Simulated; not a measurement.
# The cost of calculations on CF2OSi

CF2OSi has 5 atoms, and is taken here as neutral and with spin multiplicity 1. A run at the r²SCAN-D4/def2-SVP level (74 basis functions) took 1.8 s, on 1 thread of an Arm Neoverse V1. Every run below took under ten seconds.

Neighbour distances: Si–F 1.62 Å, C–O 1.13 Å. No bond of normal length joins CO and SiF2, which come within 2.77 Å. Single points, computed with an electronic-structure code. Each one ran with 1 thread of an Arm Neoverse V1.
- r²SCAN-D4 (def2-SVP, 74 functions; no search from other starts): 1.8 s; energy −602.05628 hartree
- HF (STO-3G, 29 functions): 0.14 s; energy −592.91506 hartree

No cost ratio is given, since the runs differ in settings.

The r²SCAN-D4/def2-SVP run was launched with `dft run input.yaml --threads 1 --pin off --max-ram 2610MiB --events-out events.jsonl --progress --plain --runs-dir runs`.

Times are wall-clock times, each measured once on a host shared with other jobs, which makes it rough. The times of the program are those of a development build of December 2026. Unless noted, its times include a search for a lower state from other starts. The results hold for the settings shown, and need not be converged.
